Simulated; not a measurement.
# How long does HSE06 take for Al16BiHO23?

The system is a supercell of composition Al16BiHO23. A run at the HSE06 level (41 atoms, 1×1×1 shifted k mesh) took 18 s, on one NVIDIA H100 GPU and 4 threads of an AMD EPYC 7R13 (Zen 3). Every run below took under a minute.

Cell: 41 atoms, edges of 5.139, 10.279 and 10.279 Å, angles of 55.3°, 8.35 Å³ per atom. Single points with forces, populations and analysis of states, run with an electronic-structure code. Settings: a 1×1×1 shifted k mesh; no spin polarisation; symmetry off. Each run used one NVIDIA H100 GPU and 4 threads of an AMD EPYC 7R13 (Zen 3).

| Method | Basis | Gap (eV) | Largest force (eV/Å) | Wall time |
| --- | --- | --- | --- | --- |
| r²SCAN | PAW, 500 eV | 4.28 | 0.349 | 6.6 s |
| HSE06 | PAW, 420 eV | 5.04 | 0.369 | 18 s |

No ratio is drawn from the two times, since the runs differ in settings. At one k point in this cell, the results of HSE06 may be off.

The HSE06 run was launched with `dft run in.yaml --threads 4 --pin off --max-ram 42750MiB --runs-dir r --events-out ev --progress --plain --backend cuda --devices 0, --max-vram 37GiB`.

Each time is the wall time of a single run on a host shared with other jobs, which makes it rough. Other jobs may have used the GPU too. The times of the program are those of a development build of December 2026. Gaps lie between the cell's highest filled and lowest empty level on the k mesh. The 1×1×1 mesh is coarse, and a denser one would cost more. The results hold for the settings shown, and need not be converged.
